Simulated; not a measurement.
# CH4AlO: results and run times by method

CH4AlO has 7 atoms, and is taken here with a charge of +1 and with spin multiplicity 1. A run at the CCSD(T)/def2-TZVPP level (160 basis functions) took 13 s, on 2 threads of an AMD EPYC 7B13 (Zen 3). Every run below took under a minute.

Neighbour distances: Al–C 1.95 Å, C–O 1.34 Å, Al–H 1.57 Å, O–H 0.98 to 0.99 Å. Single points, run with an electronic-structure code. Settings: def2-TZVPP (160 functions). Each one ran with 2 threads of an AMD EPYC 7B13 (Zen 3).

| Method | Energy (hartree) | Correlation energy (hartree) | HOMO–LUMO gap (eV) | Wall time | Notes |
| --- | --- | --- | --- | --- | --- |
| PBE-D4 | −357.47186 | – | – | 1.1 s |  |
| r²SCAN-D4 | −357.64810 | – | – | 2.1 s |  |
| B3LYP-D4 | −357.77576 | – | – | 1.4 s |  |
| PBE0-D4 | −357.49543 | – | 3.65 | 1.5 s |  |
| ωB97M-V | −357.68085 | – | – | 3.9 s |  |
| CCSD(T) | −357.08729 | −0.49352 | – | 13 s | 7 frozen orbitals |

With matching settings and hardware, r²SCAN-D4 took about 1.9 times as long as PBE-D4, ωB97M-V about 3.5 times and CCSD(T) about 12 times.

The CCSD(T) run was launched with `dft run in.yaml --threads 2 --pin off --events-out ev --progress --plain --max-ram 4352MiB`.

Each time is the wall time of a single run on a host shared with other jobs, which makes it rough. The times of the program are those of a development build of December 2026. Unless noted, its times include a search for a lower state from other starts. Results belong to these settings; their convergence is not shown here.
